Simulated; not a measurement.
# What r²SCAN and CCSD(T) cost for C4H8Cl2O

C4H8Cl2O (SMILES ClCCOCCCl) has 15 atoms, and is taken here as neutral and with spin multiplicity 1. A run at the CCSD(T)/def2-SVP level (146 basis functions) needed 34 s, on 4 threads of an Arm Neoverse V1. Every run below took under a minute.

Neighbour distances: C–Cl 1.80 to 1.81 Å, C–O 1.40 to 1.41 Å, C–C 1.52 Å, C–H 1.10 to 1.11 Å. Single points, run with an electronic-structure code. Each one ran with 4 threads of an Arm Neoverse V1.

| Method | Basis | Energy (hartree) | Correlation energy (hartree) | Wall time | Notes |
| --- | --- | --- | --- | --- | --- |
| MP2 | def2-TZVPP (351 functions) | −1151.39379 | −1.30090 | 11 s | 15 frozen orbitals |
| CCSD(T) | def2-SVP (146 functions) | −1150.63061 | −1.11920 | 34 s | 15 frozen orbitals |

No ratio is drawn from the two times, since the runs differ in settings.

Another geometry was used too. Neighbour distances: C–Cl 1.77 to 1.79 Å, C–O 1.40 to 1.42 Å, C–C 1.52 to 1.53 Å, C–H 1.09 to 1.10 Å. Single point, run with an electronic-structure code. Settings: def2-SVP (146 functions); no search from other starts. r²SCAN-D4 took 2.4 s on 4 threads of an Arm Neoverse V1. Result: energy −1152.19416 hartree.

The CCSD(T)/def2-SVP run was launched with `dft run input.yaml --threads 4 --pin off --max-ram 7830MiB --events-out events.jsonl --progress --plain --runs-dir runs`.

Each time is the wall time of a single run on a shared host, where other jobs can slow it. The times of the program are those of a development build of December 2026. Unless noted, its times include a search for a lower state from other starts. Results belong to these settings; their convergence is not shown here.
